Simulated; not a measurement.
# C5H6FGeN at 3 levels of theory: results, times and hardware

C5H6FGeN (SMILES Fc1cc[c]([GeH3])nc1) has 14 atoms, and is taken here as neutral and with spin multiplicity 1. A run at the CCSD(T)/def2-SVP level (160 basis functions) took 73 s, on 4 threads of an Arm Neoverse V1.

Neighbour distances include: Ge–C 1.96 Å, C–F 1.33 Å, C–N 1.33 to 1.34 Å, C–C 1.39 to 1.40 Å. Single points, run with an electronic-structure code. Each one ran with 4 threads of an Arm Neoverse V1.
- MP2 (def2-TZVPP, 349 functions; 16 frozen orbitals): 14 s; energy −2423.67879 hartree, correlation energy −1.48258 hartree
- CCSD(T) (def2-SVP, 160 functions; 16 frozen orbitals): 73 s; energy −2422.83541 hartree, correlation energy −1.30120 hartree

No ratio is drawn from the two times, since the runs differ in settings.

Another geometry was used too. Neighbour distances include: Ge–C 1.95 Å, C–F 1.35 Å, C–N 1.32 to 1.33 Å, C–C 1.38 to 1.39 Å. Single point, run with an electronic-structure code. Settings: def2-SVP (160 functions); no search from other starts. r²SCAN-D4 took 2.6 s on 4 threads of an Arm Neoverse V1. Result: energy −2425.00440 hartree.

The CCSD(T)/def2-SVP run was launched with `dft run input.yaml --threads 4 --pin off --max-ram 7830MiB --events-out events.jsonl --progress --plain --runs-dir runs`.

Each time is the wall time of a single run on a shared host, where other jobs can slow it. The program was a development build of December 2026, and later builds may differ in speed. Unless noted, its times include a search for a lower state from other starts. The results hold for the settings shown, and need not be converged.
